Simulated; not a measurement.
# KTaO3 at 3 levels of theory: results, times and hardware

The system is a periodic cell of composition KTaO3. A run at the HSE06 level (80 atoms, 1×1×1 k mesh) finished in 2.2 min, on 8 threads of an Intel Xeon Platinum 8488C (Sapphire Rapids).

Cell: 80 atoms, space group Pm-3m, edges of 11.379 Å, angles of 60°, 13.02 Å³ per atom. Single points with forces and stress, computed with an electronic-structure code. Settings: no spin polarisation.

| Method | Basis | k mesh | Gap (eV) | Pressure (GPa) | Wall time | Hardware |
| --- | --- | --- | --- | --- | --- | --- |
| PBE | PAW (an earlier set), 420 eV | 1×1×1 shifted | 2.39 | 0.2 | 1.8 s | 1 × NVIDIA H100 + 4 threads, AMD EPYC 7R13 (Zen 3) |
| r²SCAN | PAW (an earlier set), 500 eV | 1×1×1 | 2.49 | −4.6 | 2.7 s | 1 × NVIDIA H100 + 4 threads, AMD EPYC 7R13 (Zen 3) |
| HSE06 | PAW (an earlier set), 420 eV | 1×1×1 | 3.47 | −5.3 | 2.2 min | 8 threads, Intel Xeon Platinum 8488C (Sapphire Rapids) |
| HSE06 | PAW (an earlier set), 420 eV | 1×1×1 | 3.47 | −5.3 | 30 s | 1 × NVIDIA H100 + 4 threads, AMD EPYC 7R13 (Zen 3) |

No ratio to PBE is drawn for r²SCAN, HSE06 (CPU) or HSE06 (GPU), since the runs differ in hardware or settings.

The HSE06 (CPU) run was launched with `dft run input.yaml --threads 8 --pin off --max-ram 19783MiB --backend cpu --events-out ev --progress --plain --runs-dir out`.

Times are wall-clock times, each measured once on a shared host, where other jobs can slow it. Other jobs may have used the GPU too. The times of the program are those of a development build of December 2026. Gaps are read on the k mesh, which can miss the band edges. The results hold for the settings shown, and need not be converged.
